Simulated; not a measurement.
C6W: results and run times by method

C6W has 7 atoms, and is taken here as neutral and with spin multiplicity 1. A run at the CCSD(T)/def2-TZVP level (226 basis functions) needed 8.3 min, on 4 threads of an Arm Neoverse V2, building on an earlier run.

Neighbour distances: W–C 1.87 to 2.35 Å, C–C 1.31 to 1.73 Å. Single points, run with an electronic-structure code. Settings: def2-TZVP (226 functions); no search from other starts; core potential; started from an earlier run. Hardware for each run: 4 threads of an Arm Neoverse V2.

Method     Energy (hartree)  Correlation energy (hartree)  HOMO–LUMO gap (eV)  Dipole (D)  Wall time  Notes
PBE-D4     −295.15339        –                             0.69                4.77        2.6 s      also forces
r²SCAN-D4  −295.27080        –                             0.90                –           4.4 s
HF         −293.13579        –                             7.81                –           4.3 s
B3LYP-D4   −295.37747        –                             1.98                –           2.9 s
PBE0-D4    −295.06785        –                             2.33                –           2.9 s
CCSD(T)    −294.52802        −1.39222                      –                   –           8.3 min    6 frozen orbitals

No ratio to PBE-D4 is drawn for the higher levels, since the runs differ in settings. The T1 diagnostic reaches 0.054, so coupled cluster is less dependable here than usual.

The CCSD(T) run was launched with:
    dft run in.yaml --threads 4 --pin off --events-out ev --progress --plain --max-ram 4787MiB

Each time is the wall time of a single run on a shared host, where other jobs can slow it. The times of the program are those of a development build of December 2026. The results hold for the settings shown, and need not be converged.
